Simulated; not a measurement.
# The cost of calculations on C5H5BrN2

C5H5BrN2 (SMILES Nc1cnccc1Br) has 13 atoms, and is taken here as neutral and with spin multiplicity 1. A run at the CCSD(T)/def2-SVP level (155 basis functions) took 2.8 min, on 2 threads of an Intel Xeon at 2.5 GHz (Skylake/Cascade Lake). Every run below took under five minutes.

Neighbour distances include: C–Br 1.89 Å, C–N 1.32 to 1.37 Å, C–C 1.39 to 1.41 Å, N–H 1.01 Å. Single points, computed with an electronic-structure code. Each run used 2 threads of an Intel Xeon at 2.5 GHz (Skylake/Cascade Lake).

| Method | Basis | Energy (hartree) | Correlation energy (hartree) | Wall time | Notes |
| --- | --- | --- | --- | --- | --- |
| MP2 | def2-TZVPP (335 functions) | −2875.13696 | −1.47057 | 57 s | 16 frozen orbitals |
| CCSD(T) | def2-SVP (155 functions) | −2874.30072 | −1.28738 | 2.8 min | 16 frozen orbitals |

No cost ratio is given, since the runs differ in settings.

Another geometry was used too. Neighbour distances include: C–Br 1.92 Å, C–N 1.31 to 1.36 Å, C–C 1.38 to 1.41 Å, N–H 1.00 to 1.01 Å. Single point, computed with an electronic-structure code. Settings: def2-SVP (155 functions); no search from other starts. r²SCAN-D4 took 7.5 s on 2 threads of an Intel Xeon at 2.5 GHz (Skylake/Cascade Lake). Result: energy −2876.49049 hartree, HOMO–LUMO gap 4.02 eV.

The CCSD(T)/def2-SVP run was launched with `dft run input.yaml --threads 2 --pin off --max-ram 5220MiB --events-out events.jsonl --progress --plain --runs-dir runs`.

Times are wall-clock times, each measured once on a host shared with other jobs, which makes it rough. The program was a development build of December 2026, and later builds may differ in speed. Unless noted, its times include a search for a lower state from other starts. The results hold for the settings shown, and need not be converged.
